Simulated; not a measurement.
How long does CCSD(T) take for C3H8BGaO?

C3H8BGaO has 14 atoms, and is taken here as neutral and with spin multiplicity 1. A run at the CCSD(T)/def2-TZVPP level (315 basis functions) needed 9.5 s, on one NVIDIA H100 GPU and 2 threads of an AMD EPYC 7R13 (Zen 3). Every run below took under ten seconds.

Neighbour distances include: Ga–B 2.13 Å, C–O 1.14 Å, C–C 1.52 Å, B–C 1.48 to 1.62 Å. Single points, run with an electronic-structure code. Each run used one NVIDIA H100 GPU and 2 threads of an AMD EPYC 7R13 (Zen 3).

Method        Basis                       Energy (hartree)  Correlation energy (hartree)  HOMO–LUMO gap (eV)  Dipole (D)  Wall time  Notes
BLYP-D4       def2-TZVPP (315 functions)  −2144.13759       –                             3.47                –           3.4 s
revPBE-D4     def2-TZVPP (315 functions)  −2143.96289       –                             3.60                –           2.5 s
B97M-V        def2-TZVPP (315 functions)  −2143.76046       –                             3.88                –           5.5 s
r²SCAN-D4     def2-TZVPP (315 functions)  −2143.99679       –                             3.98                0.60        3.1 s      also forces
CAM-B3LYP-D4  def2-TZVPP (315 functions)  −2144.14125       –                             7.48                –           3.5 s
HSE06-D4      def2-TZVPP (315 functions)  −2143.60801       –                             4.61                –           4.4 s
PBE0-D4       def2-TZVPP (315 functions)  −2143.62172       –                             5.37                –           3.7 s
PBE-QIDH      def2-TZVPP (315 functions)  −2143.23879       –                             –                   –           7.5 s      14 frozen orbitals
MP2           def2-QZVPP (614 functions)  −2142.54771       −1.38531                      –                   –           8.0 s      14 frozen orbitals
RPA@PBE       def2-TZVPP (315 functions)  −2142.78710       −1.75878                      –                   –           3.9 s      14 frozen orbitals
CCSD(T)       def2-TZVPP (315 functions)  −2142.27855       −1.16648                      –                   –           9.5 s      14 frozen orbitals

No ratio to BLYP-D4/def2-TZVPP is drawn for the higher levels, because of different settings or a GPU on a shared host.

The CCSD(T)/def2-TZVPP run was launched with:
    dft run in.yaml --threads 2 --pin off --events-out ev --progress --plain --max-ram 32768MiB --backend cuda --devices 0, --max-vram 18GiB

Times are wall-clock times, each measured once on a host shared with other jobs, which makes it rough. Other jobs may have used the GPU too. The times of the program are those of a development build of December 2026. Unless noted, its times include a search for a lower state from other starts. Results belong to these settings; their convergence is not shown here.
